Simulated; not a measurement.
# How long does CCSD(T) take for C5H4BrF2N?

C5H4BrF2N (SMILES FC(F)c1[nH]ccc1Br) has 13 atoms, and is taken here as neutral and with spin multiplicity 1. A run at the CCSD(T)/def2-SVP level (164 basis functions) took 1.9 min, on 4 threads of an Arm Neoverse V1. Every run below took under five minutes.

Neighbour distances include: C–Br 1.87 Å, C–F 1.36 Å, C–N 1.36 to 1.37 Å, C–C 1.38 to 1.48 Å. Single points, run with an electronic-structure code. Each one ran with 4 threads of an Arm Neoverse V1.

| Method | Basis | Energy (hartree) | Correlation energy (hartree) | Wall time | Notes |
| --- | --- | --- | --- | --- | --- |
| MP2 | def2-TZVPP (352 functions) | −3019.33918 | −1.76741 | 17 s | 17 frozen orbitals |
| CCSD(T) | def2-SVP (164 functions) | −3018.22524 | −1.49167 | 1.9 min | 17 frozen orbitals |

No cost ratio is given, since the runs differ in settings.

Another geometry was used too. Neighbour distances include: C–Br 1.88 Å, C–F 1.36 Å, C–N 1.35 to 1.37 Å, C–C 1.37 to 1.49 Å. Single point, computed with an electronic-structure code. Settings: def2-SVP (164 functions); no search from other starts. r²SCAN-D4 took 3.0 s on 4 threads of an Arm Neoverse V1. Result: energy −3020.64221 hartree.

The CCSD(T)/def2-SVP run was launched with `dft run input.yaml --threads 4 --pin off --max-ram 7830MiB --events-out events.jsonl --progress --plain --runs-dir runs`.

Each time is the wall time of a single run on a shared host, where other jobs can slow it. The program was a development build of December 2026, and later builds may differ in speed. Unless noted, its times include a search for a lower state from other starts. The results hold for the settings shown, and need not be converged.
